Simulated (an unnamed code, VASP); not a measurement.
What r²SCAN cost for Cs3InF6

The system is a crystal of composition Cs3InF6. A relaxation of cell and atoms at the r²SCAN+rVV10 level (10 atoms, 4×4×4 k mesh) took 51 s in the unnamed code, on 4 threads of an Arm Neoverse V2.

Starting cell: 10 atoms, space group R-3, edges of 6.692 Å, angles of 62.5°, 22.36 Å³ per atom. Relaxation of cell and atoms, run with the unnamed code. Settings: plane waves to 500 eV with PAW; a 4×4×4 k mesh; no spin polarisation. r²SCAN+rVV10 took 51 s on 4 threads of an Arm Neoverse V2. Result: relaxed volume 22.05 Å³/atom, gap 6.21 eV.

Another cell: 10 atoms, space group R-3, edges of 6.687 Å, angles of 62.6°, 22.36 Å³ per atom. Single point with forces and stress, run with VASP 6.6.1. Settings: plane waves to 600 eV with PAW (Cs_sv, F, In_d); a 4×4×4 k mesh; no spin polarisation; PBEsol. Result: gap 5.37 eV, pressure 0.1 GPa, largest force 0.054 eV/Å.

The r²SCAN+rVV10 run was launched with:
    dft run input.yaml --threads 4 --pin off --max-ram 4608MiB --backend cpu --events-out ev --progress --plain --runs-dir out

Times are wall-clock times, each measured once on a shared host, where other jobs can slow it. The times of the unnamed code are those of a development build of December 2026. Gaps are read on the k mesh, which can miss the band edges. The results hold for the settings shown, and need not be converged.
